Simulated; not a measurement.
# How long does MP2 take for C7H16O2?

C7H16O2 (SMILES CCOC(C)(C)OCC) has 25 atoms, and is taken here as neutral and with spin multiplicity 1. A run at the MP2/cc-pVTZ level (485 basis functions) finished in 42 s, on 4 threads of an Intel Xeon at 2.5 GHz (Skylake/Cascade Lake). Every run below took under five minutes.

Neighbour distances: C–O 1.42 to 1.43 Å, C–C 1.51 to 1.52 Å, C–H 1.09 to 1.10 Å. Single points, computed with an electronic-structure code. Each one ran with 4 threads of an Intel Xeon at 2.5 GHz (Skylake/Cascade Lake).

| Method | Basis | Energy (hartree) | Dipole (D) | Wall time | Notes |
| --- | --- | --- | --- | --- | --- |
| PBE-D4 | def2-TZVPP | −426.45446 | 0.18 | 19 s | also forces |
| r²SCAN-D4 | def2-TZVPP | −426.74782 | 0.19 | 24 s | also forces |
| B3LYP-D4 | def2-TZVPP | −427.03450 | 0.20 | 34 s | also forces |
| PBE0-D4 | def2-TZVPP | −426.50253 | 0.20 | 35 s | also forces |
| ωB97M-V | def2-TZVPP | −426.78760 | 0.21 | 65 s | also forces |
| B2PLYP | def2-TZVPP | −426.62262 | – | 53 s |  |
| MP2 | cc-pVTZ (485 functions) | −425.96838 | – | 42 s |  |

At the same numerical settings on the same kind of machine, r²SCAN-D4/def2-TZVPP took about 1.3 times as long as PBE-D4/def2-TZVPP, and ωB97M-V/def2-TZVPP about 3.4 times. No ratio to PBE-D4/def2-TZVPP is drawn for B2PLYP/def2-TZVPP or MP2/cc-pVTZ, since the runs differ in settings.

The MP2/cc-pVTZ run was launched with `dft run input.yaml --threads 4 --pin off --max-ram 11264MiB --backend cpu --events-out ev --progress --plain --runs-dir out`.

Times are wall-clock times, each measured once on a shared host, where other jobs can slow it. The program was a development build of December 2026, and later builds may differ in speed. Unless noted, its times include a search for a lower state from other starts. The results hold for the settings shown, and need not be converged.
